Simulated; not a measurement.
# BaMg2 at 2 levels of theory: results, times and hardware

The system is a crystal of composition BaMg2. A run at the r²SCAN level (3 atoms, 14×14×14 k mesh) took 51 s, on 1 thread of an Arm Neoverse V2. Every run below took under a minute.

Starting cell: 3 atoms, space group I4/mmm, edges of 6.147 Å, angles of 138.6°, 138.6° and 59.9°, 33.46 Å³ per atom. Relaxation of cell and atoms, run with an electronic-structure code. Settings: plane waves to 420 eV with PAW; a 6×6×6 k mesh; no spin polarisation. PBE took 41 s on 1 thread of an Arm Neoverse V1. Result: relaxed volume 35.01 Å³/atom, no gap.

Another cell: 3 atoms, space group I4/mmm, edges of 7.120 Å, angles of 147.4°, 147.4° and 46.8°, 34.82 Å³ per atom. Single point with forces and stress, computed with an electronic-structure code. Settings: plane waves to 500 eV with PAW; a 14×14×14 k mesh; no spin polarisation. r²SCAN took 51 s on 1 thread of an Arm Neoverse V2. Result: no gap, pressure 0.0 GPa, largest force 0.054 eV/Å.

The r²SCAN run was launched with `dft run input.yaml --threads 1 --pin off --max-ram 2560MiB --backend cpu --events-out ev --progress --plain --runs-dir out`.

Each time is the wall time of a single run on a host shared with other jobs, which makes it rough. The program was a development build of December 2026, and later builds may differ in speed. The results hold for the settings shown, and need not be converged.
